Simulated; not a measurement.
# SiNH3Cl at 2 levels of theory: results, times and hardware

SiNH3Cl has 6 atoms, and is taken here with a charge of +1 and with spin multiplicity 1. A run at the r²SCAN-D4/def2-SVP level (65 basis functions) needed 0.50 s, on 2 threads of an Intel Xeon 6975P-C (Granite Rapids). Every run below took under ten seconds.

Neighbour distances include: Si–Cl 2.27 Å, Si–N 1.60 Å, Cl–H 1.27 Å, Si–H 1.45 Å. Single points, computed with an electronic-structure code. Each run used 2 threads of an Intel Xeon 6975P-C (Granite Rapids).

| Method | Basis | Energy (hartree) | HOMO–LUMO gap (eV) | Wall time | Notes |
| --- | --- | --- | --- | --- | --- |
| r²SCAN-D4 | def2-SVP (65 functions) | −805.53314 | 4.67 | 0.50 s | no search from other starts |
| HF | STO-3G (26 functions) | −795.33356 | – | 0.06 s |  |

No ratio is drawn from the two times, since the runs differ in settings.

The r²SCAN-D4/def2-SVP run was launched with `dft run input.yaml --threads 2 --pin off --max-ram 4350MiB --events-out events.jsonl --progress --plain --runs-dir runs`.

Each time is the wall time of a single run on a shared host, where other jobs can slow it. The times of the program are those of a development build of December 2026. Unless noted, its times include a search for a lower state from other starts. Results belong to these settings; their convergence is not shown here.
